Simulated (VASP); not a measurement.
# Timings for TaF4: PBE and r²SCAN

The system is a crystal of composition TaF4. A run at the r²SCAN level (10 atoms, 6×6×6 k mesh) took 28 min in VASP, with 1 MPI rank on an AMD EPYC (Zen 5).

Cell: 10 atoms, space group P4/mcc, edges of 6.090, 6.090 and 5.160 Å, angles of 90°, 19.14 Å³ per atom. Single points with forces and stress, run with VASP 6.6.1. Settings: a 6×6×6 k mesh; no spin polarisation.
- PBE (plane waves to 600 eV with PAW (F, Ta_pv)): 5.5 min with 1 MPI rank on an Intel Xeon; no gap, pressure 0.3 GPa, largest force 0.096 eV/Å
- r²SCAN (plane waves to 660 eV with PAW (F, Ta_pv)): 28 min with 1 MPI rank on an AMD EPYC (Zen 5); no gap, pressure −2.6 GPa, largest force 0.282 eV/Å

No cost ratio is given, since the runs differ in hardware and settings. The time of r²SCAN includes a first step with PBE, which took 6.6 min.

Each step of the r²SCAN run was launched with `mpirun -np 1 vasp_std > vasp.out`.

Each time is the wall time of a single run on a host shared with other jobs, which makes it rough. Results belong to these settings; their convergence is not shown here.
